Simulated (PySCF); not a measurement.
# Timings for C3H11OSm: TPSSh and CAM-B3LYP

C3H11OSm has 16 atoms, and is taken here with a charge of −1 and with spin multiplicity 1. A run at the CAM-B3LYP level (142 basis functions) finished in 30 s in PySCF, on 4 threads of an Intel Xeon at 2.5 GHz (Skylake/Cascade Lake), building on an earlier run.

Neighbour distances include: Sm–O 2.62 Å, Sm–C 2.73 to 2.75 Å, Sm–H 2.49 Å, O–H 1.00 Å. Single points with forces, computed with PySCF 2.14.0. Settings: Sm lcecp-0-SVP with ECP52, C def2-SVP, H def2-SVP, O def2-SVP (142 functions); density fitting; 6 f electrons in the core, outside the multiplicity; started from an earlier run. Each run used 4 threads of an Intel Xeon at 2.5 GHz (Skylake/Cascade Lake).
- CAM-B3LYP: 30 s; energy −224.70550 hartree, HOMO–LUMO gap 5.76 eV
- TPSSh: 40 s; energy −224.86207 hartree, HOMO–LUMO gap 3.06 eV

No cost ratio is given, because of a start from an earlier run.

The CAM-B3LYP run was launched with `OMP_NUM_THREADS=4 python run.py`.

Each time is the wall time of a single run on a shared host, where other jobs can slow it. The results hold for the settings shown, and need not be converged.
